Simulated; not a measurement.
# BNHSF: results and run times by method

BNHSF (SMILES FBN=S) has 5 atoms, and is taken here as neutral and with spin multiplicity 1. A run at the r²SCAN-D4/def2-SVP level (65 basis functions) finished in 1.4 s, on 1 thread of an Arm Neoverse V2. Every run below took under ten seconds.

Neighbour distances: N–S 1.52 Å, B–F 1.33 Å, B–N 1.35 Å, B–H 1.18 Å. Single points, run with an electronic-structure code. Hardware for each run: 1 thread of an Arm Neoverse V2.
- r²SCAN-D4 (def2-SVP, 65 functions; no search from other starts): 1.4 s; energy −577.86121 hartree
- HF (STO-3G, 25 functions): 0.12 s; energy −569.89864 hartree

No ratio is drawn from the two times, since the runs differ in settings.

The r²SCAN-D4/def2-SVP run was launched with `dft run input.yaml --threads 1 --pin off --max-ram 2610MiB --events-out events.jsonl --progress --plain --runs-dir runs`.

Each time is the wall time of a single run on a host shared with other jobs, which makes it rough. The times of the program are those of a development build of December 2026. Unless noted, its times include a search for a lower state from other starts. The results hold for the settings shown, and need not be converged.
